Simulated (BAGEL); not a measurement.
# C2H4NS at 3 levels of theory: results, times and hardware

C2H4NS has 8 atoms, and is taken here with a charge of −1 and with spin multiplicity 1. A run at the B3LYP/def2-SVPD level (119 basis functions) finished in 15 s in BAGEL, on 1 thread of an Intel Xeon 6975P-C (Granite Rapids). Every run below took under a minute.

Neighbour distances: C–S 1.81 to 1.82 Å, C–N 1.21 Å, C–H 1.09 Å. Single points, run with BAGEL 1.2.2. Settings: def2-SVPD (119 functions); density fitting with qzvpp-jkfit. Each one ran with 1 thread of an Intel Xeon 6975P-C (Granite Rapids).

| Method | Energy (hartree) | HOMO–LUMO gap (eV) | Wall time |
| --- | --- | --- | --- |
| HF | −529.75979 | 8.08 | 1.8 s |
| B3LYP | −531.33773 | 3.04 | 15 s |
| PBE0 | −531.01683 | 3.47 | 12 s |

No ratio to HF is drawn for B3LYP or PBE0, because of a very short run. The highest filled level lies above zero in at least one run, where the extra charge is then held only by the finite basis.

The B3LYP run was launched with `BAGEL_NUM_THREADS=1 BAGEL calc.json > calc.out`.

Times are wall-clock times, each measured once on a shared host, where other jobs can slow it. The results hold for the settings shown, and need not be converged.
